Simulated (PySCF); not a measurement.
# The cost of calculations on C3H9BO3Si

C3H9BO3Si (SMILES COB(OC)[SiH2]C=O) has 17 atoms, and is taken here as neutral and with spin multiplicity 1. An NMR calculation at the PBE0/pcSseg-1 level (188 basis functions) needed 25 s in PySCF, on 1 thread of an Arm Neoverse V2. Every run below took under a minute.

Neighbour distances include: Si–C 1.92 Å, B–Si 1.98 Å, C–O 1.21 to 1.41 Å, B–O 1.35 Å. NMR calculations with field gradients, computed with PySCF 2.14.0 (with in-house routines). Settings: pcSseg-1 (188 functions); density fitting. Each one ran with 1 thread of an Arm Neoverse V2.

| Method | Mean C shielding (ppm) | Mean H shielding (ppm) | HOMO–LUMO gap (eV) | Wall time | Notes |
| --- | --- | --- | --- | --- | --- |
| LC-ωPBE | 66.3 | 26.88 | 10.79 | 31 s | continuum solvent, chloroform |
| PBE0 | 67.8 | 26.81 | 5.57 | 25 s |  |

No ratio is drawn from the two times, since the runs differ in settings.

Times are wall-clock times, each measured once on a shared host, where other jobs can slow it. The results hold for the settings shown, and need not be converged.
